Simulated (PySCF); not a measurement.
# The cost of calculations on C6H9BO3

C6H9BO3 (SMILES O=C1C=CCCC1B(O)O) has 19 atoms, and is taken here as neutral and with spin multiplicity 1. A run at the PBE0/def2-SVP level (185 basis functions) took 9.4 s in PySCF, on 1 thread of an AMD EPYC 9B45 (Zen 5).

Neighbour distances include: C–O 1.22 Å, B–O 1.34 to 1.35 Å, C–C 1.33 to 1.53 Å, B–C 1.63 Å. NMR calculation, run with PySCF 2.14.0 (with in-house routines). Settings: pcSseg-1 (215 functions); density fitting; continuum solvent, water. WP04 took 28 s on 1 thread of an AMD EPYC 9B45 (Zen 5). Result: mean C shielding 71.9 ppm, mean H shielding 27.80 ppm, HOMO–LUMO gap 4.84 eV.

The geometry is the same as above. Single point, computed with PySCF 2.14.0 (with in-house routines). Settings: def2-SVP (185 functions); density fitting; continuum solvent, water. PBE0 took 9.4 s on 1 thread of an AMD EPYC 9B45 (Zen 5). Result: energy −483.80582 hartree, HOMO–LUMO gap 5.82 eV, dipole 3.88 D.

Each time is the wall time of a single run on a host shared with other jobs, which makes it rough. Results belong to these settings; their convergence is not shown here.
